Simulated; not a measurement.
# What PBE and PBE0 cost for C7H20SiTi

C7H20SiTi has 29 atoms, and is taken here as neutral and with spin multiplicity 3, which need not be its ground state. A run at the PBE0-D4/def2-TZVP level (419 basis functions) finished in 83 s, on 4 threads of an Arm Neoverse V2.

Neighbour distances: Ti–C 2.05 to 2.07 Å, Si–C 1.89 to 1.90 Å, C–H 1.11 to 1.12 Å. Single points, computed with an electronic-structure code. Settings: def2-TZVP (419 functions); unrestricted; no search from other starts. Each one ran with 4 threads of an Arm Neoverse V2.
- PBE-D4 (started from an earlier run): 31 s; energy −1417.00794 hartree
- r²SCAN-D4 (started from an earlier run): 2.2 min; energy −1417.53524 hartree
- PBE0-D4: 83 s; energy −1417.09338 hartree

No ratio to PBE-D4 is drawn for r²SCAN-D4 or PBE0-D4, because of different settings or a start from an earlier run.

The PBE0-D4 run was launched with `dft run in.yaml --threads 4 --pin off --events-out ev --progress --plain --max-ram 6963MiB`.

Times are wall-clock times, each measured once on a shared host, where other jobs can slow it. The program was a development build of December 2026, and later builds may differ in speed. Results belong to these settings; their convergence is not shown here.
